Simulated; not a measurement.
# CoC127 at 2 levels of theory: results, times and hardware

The system is a supercell of composition CoC127. A run at the HSE06 level (128 atoms, 1×1×1 shifted k mesh) needed 33 s, on one NVIDIA GB200 GPU and 8 threads of an Arm Neoverse V2. Every run below took under a minute.

Cell: 128 atoms, edges of 10.052 Å, angles of 60°, 5.61 Å³ per atom. Single point with forces, populations and analysis of states, computed with an electronic-structure code. Settings: plane waves to 420 eV with PAW; a 1×1×1 shifted k mesh; spin-polarised; symmetry off. HSE06 took 33 s on one NVIDIA GB200 GPU and 8 threads of an Arm Neoverse V2. Result: largest force 0.230 eV/Å.

At one k point in this cell, the results of HSE06 may be off.

Starting cell: 128 atoms, edges of 10.052 Å, angles of 60°, 5.61 Å³ per atom. Its atoms' positions may differ from those above. Relaxation of the atoms, computed with an electronic-structure code. Further output: populations. Settings: plane waves to 420 eV with PAW; a 1×1×1 shifted k mesh; spin-polarised; symmetry off. PBEsol took 13 s on one NVIDIA GB200 GPU and 8 threads of an Arm Neoverse V2. Result: gap 0.56 eV, net moment 1.00 μB.

The HSE06 run was launched with `dft run in.yaml --threads 8 --pin off --max-ram 118750MiB --runs-dir r --events-out ev --progress --plain --backend cuda --devices 0, --max-vram 170GiB`.

Each time is the wall time of a single run on a host shared with other jobs, which makes it rough. Other jobs may have used the GPU too. The times of the program are those of a development build of December 2026. With spin, its times can include a search for a lower state. Gaps lie between the cell's highest filled and lowest empty level on the k mesh. The 1×1×1 mesh is coarse, and a denser one would cost more. Results belong to these settings; their convergence is not shown here.
